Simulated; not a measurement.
Timings for MoNF3: PBE, PBE0 and more

MoNF3 has 5 atoms, and is taken here as neutral and with spin multiplicity 3, which need not be its ground state. A run at the PBE0-D4/def2-TZVP level (164 basis functions) needed 10 s, on 4 threads of an Arm Neoverse V1. Every run below took under a minute.

Neighbour distances: Mo–F 1.85 Å, Mo–N 1.64 Å. Single points, run with an electronic-structure code. Settings: def2-TZVP (164 functions); unrestricted; no search from other starts; core potential. Each run used 4 threads of an Arm Neoverse V1.

Method     Energy (hartree)  Wall time  Notes
PBE-D4     −422.37682        6.0 s      started from an earlier run
r²SCAN-D4  −422.56755        15 s       started from an earlier run
PBE0-D4    −422.30372        10 s

No ratio to PBE-D4 is drawn for r²SCAN-D4 or PBE0-D4, because of different settings or a start from an earlier run.

The PBE0-D4 run was launched with:
    dft run in.yaml --threads 4 --pin off --events-out ev --progress --plain --max-ram 3916MiB

Each time is the wall time of a single run on a host shared with other jobs, which makes it rough. The program was a development build of December 2026, and later builds may differ in speed. Results belong to these settings; their convergence is not shown here.
